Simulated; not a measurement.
# How long does r²SCAN take for KCuCl3?

The system is a crystal of composition KCuCl3. A run at the r²SCAN level (5 atoms, 8×8×8 k mesh) needed 13 s, on 1 thread of an AMD EPYC 7B13 (Zen 3). Every run below took under a minute.

Cell: 5 atoms, space group Pm-3m, edges of 4.798 Å, angles of 90°, 22.09 Å³ per atom. Single points with forces and stress, computed with an electronic-structure code.
- PBE (plane waves to 420 eV with PAW; 8×8×8 mesh; no spin polarisation; also populations): 6.1 s on 1 thread of an AMD EPYC 7B13 (Zen 3); no gap, pressure 1.6 GPa
- PBEsol (plane waves to 420 eV with PAW; 6×6×6 mesh; spin-polarised; also Bader charges, populations and fields on a grid): 39 s on 2 threads of an Arm Neoverse N1; no gap, pressure −1.3 GPa, net moment 0.24 μB
- r²SCAN (plane waves to 500 eV with PAW; 8×8×8 mesh; no spin polarisation): 13 s on 1 thread of an AMD EPYC 7B13 (Zen 3); no gap, pressure 0.1 GPa

No ratio to PBE is drawn for r²SCAN, since the runs differ in settings.

The r²SCAN run was launched with `dft run input.yaml --threads 1 --pin off --max-ram 2560MiB --backend cpu --events-out ev --progress --plain --runs-dir out`.

Each time is the wall time of a single run on a host shared with other jobs, which makes it rough. The times of the program are those of a development build of December 2026. With spin, its times can include a search for a lower state. Results belong to these settings; their convergence is not shown here.
